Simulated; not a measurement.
# The cost of calculations on CH3BF2Se

CH3BF2Se has 8 atoms, and is taken here with a charge of +1 and with spin multiplicity 2. A run at the PBE0/def2-TZVPD level (238 basis functions) finished in 12 s, on 2 threads of an Arm Neoverse V2. Every run below took under a minute.

Neighbour distances: C–Se 1.95 Å, B–Se 1.93 Å, B–F 1.32 Å, C–H 1.10 Å. Single point, run with an electronic-structure code. Settings: def2-TZVPD (238 functions); unrestricted. PBE0 took 12 s on 2 threads of an Arm Neoverse V2. Result: energy −2665.35404 hartree.

Another geometry was used too. Neighbour distances: C–Se 1.95 Å, B–Se 1.93 Å, B–F 1.32 Å, C–H 1.09 Å. Single point with forces, run with an electronic-structure code. Settings: cc-pVTZ-DK (205 functions); unrestricted. r²SCAN+rVV10 took 9.5 s on 4 threads of an Arm Neoverse V1. Result: energy −2694.19901 hartree.

The PBE0/def2-TZVPD run was launched with `dft run input.yaml --threads 2 --pin off --max-ram 5220MiB --events-out events.jsonl --progress --plain --runs-dir runs`.

Each time is the wall time of a single run on a shared host, where other jobs can slow it. The times of the program are those of a development build of December 2026. Unless noted, its times include a search for a lower state from other starts. The results hold for the settings shown, and need not be converged.
